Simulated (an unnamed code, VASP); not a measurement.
KBr: PBEsol and r²SCAN

The system is a crystal of composition KBr. A relaxation of cell and atoms at the r²SCAN+rVV10 level (8 atoms, 6×6×2 k mesh) finished in 1.7 min in the unnamed code, on 4 threads of an Intel Xeon Platinum 8259CL (Cascade Lake).

Starting cell: 8 atoms, space group P6_3mc, edges of 5.507, 5.507 and 12.945 Å, angles of 90°, 90° and 120°, 42.49 Å³ per atom. Relaxation of cell and atoms, computed with the unnamed code. Further output: fields on a grid. Settings: plane waves to 500 eV with PAW; a 6×6×2 k mesh; no spin polarisation. r²SCAN+rVV10 took 1.7 min on 4 threads of an Intel Xeon Platinum 8259CL (Cascade Lake). Result: relaxed volume 41.95 Å³/atom, gap 4.46 eV.

The cell is the same as at the start above. Single point with forces, stress and fields on a grid, computed with VASP 6.6.1. Settings: plane waves to 520 eV with PAW (Br, K_sv); a 6×6×2 k mesh; no spin polarisation; PBEsol with 1 MPI rank on an Intel Xeon 6975P-C (Granite Rapids). Result: gap 4.01 eV, pressure 0.1 GPa, largest force 0.009 eV/Å.

The r²SCAN+rVV10 run was launched with:
    dft run input.yaml --threads 4 --pin off --max-ram 4608MiB --backend cpu --events-out ev --progress --plain --runs-dir out

Each time is the wall time of a single run on a host shared with other jobs, which makes it rough. The unnamed code was a development build of December 2026, and later builds may differ in speed. Gaps are read on the k mesh, which can miss the band edges. Results belong to these settings; their convergence is not shown here.
